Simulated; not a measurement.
# WH6OF at 2 levels of theory: results, times and hardware

WH6OF has 9 atoms, and is taken here as neutral and with spin multiplicity 2. A geometry optimisation at the PBE0/def2-SVP level (90 basis functions) needed 95 s, on 2 threads of an Arm Neoverse V1. Every run below took under five minutes.

Neighbour distances at the start: O–F 1.33 Å, W–H 1.67 to 1.71 Å, O–H 0.98 Å. No bond of normal length joins WH5 and HOF, which come within 1.95 Å. Geometry optimisation, computed with an electronic-structure code. Settings: def2-SVP (90 functions); unrestricted; core potential. PBE0 took 95 s on 2 threads of an Arm Neoverse V1. Result: energy −245.16508 hartree, dipole 1.43 D.

Neighbour distances at the start: O–F 1.35 Å, W–H 1.68 to 1.73 Å, O–H 0.98 Å. No bond of normal length joins WH5 and HOF, which come within 2.71 Å. Geometry optimisation, computed with an electronic-structure code. Settings: def2-SVP (90 functions); unrestricted; core potential. PBE-D4 took 50 s on 2 threads of an AMD EPYC 9R45 (Zen 5). Result: energy −245.22644 hartree, dipole 1.79 D.

The PBE0 run was launched with `dft run input.yaml --threads 2 --pin off --max-ram 3072MiB --backend cpu --events-out ev --progress --plain --runs-dir out`.

Each time is the wall time of a single run on a shared host, where other jobs can slow it. The times of the program are those of a development build of December 2026. Unless noted, its times include a search for a lower state from other starts. The results hold for the settings shown, and need not be converged.
